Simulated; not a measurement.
# Timings for C2HGaN: HF and r²SCAN

C2HGaN (SMILES N=C=[C+][Ga]) has 5 atoms, and is taken here with a charge of +1 and with spin multiplicity 3, which need not be its ground state. A run at the r²SCAN-D4/def2-SVP level (79 basis functions) took 1.5 s, on 1 thread of an AMD EPYC 9R45 (Zen 5).

Neighbour distances: Ga–C 2.40 Å, C–N 1.19 Å, C–C 1.30 Å, N–H 1.00 Å. Single points, computed with an electronic-structure code. Settings: unrestricted. Hardware for each run: 1 thread of an AMD EPYC 9R45 (Zen 5).

| Method | Basis | Energy (hartree) | Wall time | Notes |
| --- | --- | --- | --- | --- |
| r²SCAN-D4 | def2-SVP (79 functions) | −2055.58368 | 1.5 s | no search from other starts |
| HF | STO-3G (34 functions) | −2029.76244 | 2.5 s |  |

No ratio is drawn from the two times, since the runs differ in settings. ⟨S²⟩ of the unrestricted determinant reaches 3.32, against 2.00 for a pure spin state.

The r²SCAN-D4/def2-SVP run was launched with `dft run input.yaml --threads 1 --pin off --max-ram 2610MiB --events-out events.jsonl --progress --plain --runs-dir runs`.

Each time is the wall time of a single run on a shared host, where other jobs can slow it. The program was a development build of December 2026, and later builds may differ in speed. Unless noted, its times include a search for a lower state from other starts. Results belong to these settings; their convergence is not shown here.
